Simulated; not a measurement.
# Timings for Y2RuZn: PBE and r²SCAN

The system is a crystal of composition Y2RuZn. A relaxation of cell and atoms at the r²SCAN level (4 atoms, 12×12×12 k mesh) finished in 63 s, on 1 thread of an AMD EPYC 7R43 (Zen 3). Every run below took under five minutes.

Starting cell: 4 atoms, space group Fm-3m, edges of 4.905 Å, angles of 60°, 20.86 Å³ per atom. Relaxations of cell and atoms, computed with an electronic-structure code. Settings: a 12×12×12 k mesh; no spin polarisation.

| Method | Basis | Relaxed volume (Å³/atom) | Gap (eV) | Wall time | Hardware |
| --- | --- | --- | --- | --- | --- |
| PBE | PAW, 420 eV | 21.11 | none | 41 s | 1 thread, Intel Xeon Platinum 8259CL (Cascade Lake) |
| r²SCAN | PAW, 500 eV | 20.84 | none | 63 s | 1 thread, AMD EPYC 7R43 (Zen 3) |

No ratio is drawn from the two times, since the runs differ in hardware and settings.

The r²SCAN run was launched with `dft run input.yaml --threads 1 --pin off --max-ram 2560MiB --backend cpu --events-out ev --progress --plain --runs-dir out`.

Times are wall-clock times, each measured once on a host shared with other jobs, which makes it rough. The program was a development build of December 2026, and later builds may differ in speed. The results hold for the settings shown, and need not be converged.
